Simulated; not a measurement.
# What PBE and PBE0 cost for Mg3

Mg3 has 3 atoms, and is taken here as neutral and with spin multiplicity 3, which need not be its ground state. A run at the PBE0/def2-TZVP level (96 basis functions) needed 5.5 s, on 4 threads of an Intel Xeon 6975P-C (Granite Rapids). Every run below took under a minute.

Neighbour distances: Mg–Mg 3.07 Å. Single points, run with an electronic-structure code. Settings: def2-TZVP (96 functions); unrestricted; no search from other starts. Each one ran with 4 threads of an Intel Xeon 6975P-C (Granite Rapids).

| Method | Energy (hartree) | Wall time | Notes |
| --- | --- | --- | --- |
| PBE | −599.80029 | 2.4 s | started from an earlier run |
| r²SCAN | −600.08072 | 12 s | started from an earlier run |
| PBE0 | −599.85299 | 5.5 s |  |

No ratio to PBE is drawn for r²SCAN or PBE0, because of different settings or a start from an earlier run.

The PBE0 run was launched with `dft run in.yaml --threads 4 --pin off --events-out ev --progress --plain --max-ram 3916MiB`.

Times are wall-clock times, each measured once on a shared host, where other jobs can slow it. The program was a development build of December 2026, and later builds may differ in speed. The results hold for the settings shown, and need not be converged.
